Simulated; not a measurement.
# The cost of calculations on Rb2GeF6

The system is a crystal of composition Rb2GeF6. A relaxation of cell and atoms at the r²SCAN+rVV10 level (9 atoms, 6×6×6 k mesh) needed 49 s, on 4 threads of an Arm Neoverse V1. Every run below took under a minute.

Starting cell: 9 atoms, space group P-31m, edges of 6.168, 6.168 and 4.935 Å, angles of 90°, 90° and 120°, 18.07 Å³ per atom. Relaxation of cell and atoms, computed with an electronic-structure code. Settings: plane waves to 500 eV with PAW; a 6×6×6 k mesh; no spin polarisation. r²SCAN+rVV10 took 49 s on 4 threads of an Arm Neoverse V1. Result: relaxed volume 17.62 Å³/atom, gap 6.92 eV.

Starting cell: 9 atoms, space group P-31m, edges of 6.225, 6.225 and 5.105 Å, angles of 90°, 90° and 120°, 19.03 Å³ per atom. Relaxation of cell and atoms, run with an electronic-structure code. Settings: plane waves to 420 eV with PAW; a 6×6×6 k mesh; no spin polarisation. PBE took 45 s on 1 thread of an Intel Xeon 6975P-C (Granite Rapids). Result: relaxed volume 19.13 Å³/atom, gap 5.70 eV.

The r²SCAN+rVV10 run was launched with `dft run input.yaml --threads 4 --pin off --max-ram 4608MiB --backend cpu --events-out ev --progress --plain --runs-dir out`.

Each time is the wall time of a single run on a shared host, where other jobs can slow it. The program was a development build of December 2026, and later builds may differ in speed. Gaps are read on the k mesh, which can miss the band edges. Results belong to these settings; their convergence is not shown here.
